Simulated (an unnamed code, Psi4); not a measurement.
CH3InO at 9 levels of theory: results, times and hardware

CH3InO has 6 atoms, and is taken here as neutral and with spin multiplicity 3, which need not be its ground state. A run at the MP3/def2-SVP level (69 basis functions) finished in 11 s in Psi4, on 1 thread of an AMD EPYC 7R43 (Zen 3).

Neighbour distances: In–C 2.44 Å, C–O 1.12 Å, In–H 1.70 Å. Single points, run with Psi4 1.11. Settings: unrestricted. Each one ran with 1 thread of an AMD EPYC 7R43 (Zen 3).

Method      Basis                    Energy (hartree)  Correlation energy (hartree)  Dipole (D)  Wall time  Notes
HF          3-21G (55 functions)     −5828.29211       –                             1.42        3.3 s      also forces
HSE06       def2-SVP (69 functions)  −304.78654        –                             2.05        75 s       core potential; also forces
TPSSh       def2-SVP (69 functions)  −304.85197        –                             1.86        1.7 min    core potential
ωB97X-V     def2-SVP (69 functions)  −304.82426        –                             6.04        4.8 min    core potential
DSD-PBEP86  def2-SVP (69 functions)  −304.19515        –                             –           44 s       6 frozen orbitals; core potential; density fitting for correlation
MP3         def2-SVP (69 functions)  −303.72100        −0.39276                      –           11 s       6 frozen orbitals; core potential

No ratio to HF/3-21G is drawn for the higher levels, since the runs differ in settings.

Another geometry was used too. Neighbour distances: In–C 2.52 Å, C–O 1.13 Å, In–H 1.74 Å. Single points, computed with the unnamed code. Settings: def2-TZVP (130 functions); unrestricted; no search from other starts; core potential. Hardware for each run: 4 threads of an AMD EPYC 7B13 (Zen 3).

Method     Energy (hartree)  Notes
PBE-D4     −304.94448        started from an earlier run
r²SCAN-D4  −305.07858        started from an earlier run
PBE0-D4    −304.92887

No ratio to PBE-D4 is drawn for r²SCAN-D4 or PBE0-D4, because of different settings or a start from an earlier run.

The MP3/def2-SVP run was launched with:
    psi4 calc.dat calc.out -n 1

Each time is the wall time of a single run on a host shared with other jobs, which makes it rough. The unnamed code was a development build of December 2026. Results belong to these settings; their convergence is not shown here.
